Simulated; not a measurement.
# What PBEsol and HSE06 cost for In7AlN8

The system is a crystal of composition In7AlN8. A run at the HSE06 level (16 atoms, 4×3×3 k mesh) took 84 s, on 4 threads of an Intel Xeon 6975P-C (Granite Rapids). Every run below took under five minutes.

Cell: 16 atoms, space group P3m1, edges of 5.620, 6.963 and 6.963 Å, angles of 120°, 90° and 90°, 14.75 Å³ per atom. Single points with bands on a path, run with an electronic-structure code. Settings: no spin polarisation. Each one ran with 4 threads of an Intel Xeon 6975P-C (Granite Rapids).
- PBEsol (plane waves to 420 eV with PAW; 4×3×3 mesh; also forces and stress): 4.1 s; gap 0.11 eV, pressure 0.0 GPa, largest force 0.005 eV/Å
- r²SCAN (plane waves to 500 eV with PAW; 6×6×6 mesh; also forces and stress): 24 s; gap 0.46 eV, pressure 0.9 GPa, largest force 0.123 eV/Å
- HSE06 (plane waves to 420 eV with PAW; 4×3×3 mesh; also fields on a grid): 84 s; gap 1.13 eV

No ratio to PBEsol is drawn for r²SCAN or HSE06, since the runs differ in settings. The gap is 1.02 eV wider with HSE06 than with PBEsol.

The HSE06 run was launched with `dft run input.yaml --threads 4 --pin off --max-ram 10240MiB --backend cpu --events-out ev --progress --plain --runs-dir out`.

Each time is the wall time of a single run on a host shared with other jobs, which makes it rough. The program was a development build of December 2026, and later builds may differ in speed. Gaps are read on the k mesh, which can miss the band edges. The results hold for the settings shown, and need not be converged.
